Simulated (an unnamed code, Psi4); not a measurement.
# What PBE and CCSD(T) cost for C7H12

C7H12 has 19 atoms, and is taken here with a charge of +1 and with spin multiplicity 2. A run at the CCSD(T)/def2-TZVPP level (385 basis functions) took 2.6 min in the unnamed code, on one NVIDIA H100 GPU and 2 threads of an AMD EPYC 7R13 (Zen 3).

Neighbour distances: C–C 1.33 to 1.54 Å, C–H 1.09 to 1.10 Å. Single points, computed with the unnamed code. Settings: unrestricted. Each one ran with one NVIDIA H100 GPU and 2 threads of an AMD EPYC 7R13 (Zen 3).

| Method | Basis | Energy (hartree) | Correlation energy (hartree) | Wall time | Notes |
| --- | --- | --- | --- | --- | --- |
| PBE-D4 | def2-TZVPP (385 functions) | −273.37537 | – | 12 s |  |
| r²SCAN-D4 | def2-TZVPP (385 functions) | −273.58010 | – | 4.9 s |  |
| B3LYP-D4 | def2-TZVPP (385 functions) | −273.77703 | – | 3.4 s |  |
| PBE0-D4 | def2-TZVPP (385 functions) | −273.42032 | – | 3.3 s |  |
| ωB97M-V | def2-TZVPP (385 functions) | −273.59609 | – | 9.0 s |  |
| B2PLYP | def2-TZVPP (385 functions) | −273.47635 | – | 7.0 s | 7 frozen orbitals |
| MP2 | def2-QZVPP (759 functions) | −273.08469 | −1.19367 | 7.5 s | 7 frozen orbitals |
| CCSD(T) | def2-TZVPP (385 functions) | −273.12327 | −1.24458 | 2.6 min | 7 frozen orbitals |

No ratio to PBE-D4/def2-TZVPP is drawn for the higher levels, because of different settings or searches for a lower state.

Another geometry was used too. Neighbour distances: C–C 1.33 to 1.52 Å, C–H 1.09 to 1.10 Å. Single points, computed with Psi4 1.11. Settings: def2-TZVP (289 functions); unrestricted; density fitting.

| Method | Energy (hartree) | Correlation energy (hartree) | Notes |
| --- | --- | --- | --- |
| PBE | −273.36429 | – |  |
| TPSS | −273.79994 | – |  |
| HF | −271.88253 | – | also forces |
| ωB97M-V | −273.59795 | – |  |
| DSD-PBEP86 | −273.20128 | – | 7 frozen orbitals; density fitting for correlation |
| MP2 | −272.97227 | −1.08973 | 7 frozen orbitals; density fitting for correlation |

No ratio to PBE is drawn for the higher levels, since the runs differ in hardware or settings.

The CCSD(T)/def2-TZVPP run was launched with `dft run in.yaml --threads 2 --pin off --events-out ev --progress --plain --max-ram 31744MiB --backend cuda --devices 0, --max-vram 18GiB`.

Each time is the wall time of a single run on a shared host, where other jobs can slow it. Other jobs may have used the GPU too. The times of the unnamed code are those of a development build of December 2026. Unless noted, its times include a search for a lower state from other starts. The results hold for the settings shown, and need not be converged.
